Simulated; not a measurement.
# How long does r²SCAN take for LiSiSF?

LiSiSF has 4 atoms, and is taken here as neutral and with spin multiplicity 1. A run at the r²SCAN-D4/def2-SVP level (59 basis functions) needed 7.6 s, on 1 thread of an Intel Xeon at 2.5 GHz (Skylake/Cascade Lake).

Neighbour distances: Si–S 2.00 Å, Li–S 2.50 Å, Li–Si 2.58 Å, Li–F 1.55 Å. Single points, computed with an electronic-structure code. Hardware for each run: 1 thread of an Intel Xeon at 2.5 GHz (Skylake/Cascade Lake).
- r²SCAN-D4 (def2-SVP, 59 functions; no search from other starts): 7.6 s; energy −794.72051 hartree
- HF (STO-3G, 28 functions): 2.4 s; energy −784.19543 hartree

No cost ratio is given, since the runs differ in settings. A busy host probably lengthened the runs of r²SCAN-D4/def2-SVP and HF/STO-3G.

The r²SCAN-D4/def2-SVP run was launched with `dft run input.yaml --threads 1 --pin off --max-ram 2610MiB --events-out events.jsonl --progress --plain --runs-dir runs`.

Each time is the wall time of a single run on a shared host, where other jobs can slow it. The program was a development build of December 2026, and later builds may differ in speed. Unless noted, its times include a search for a lower state from other starts. Results belong to these settings; their convergence is not shown here.
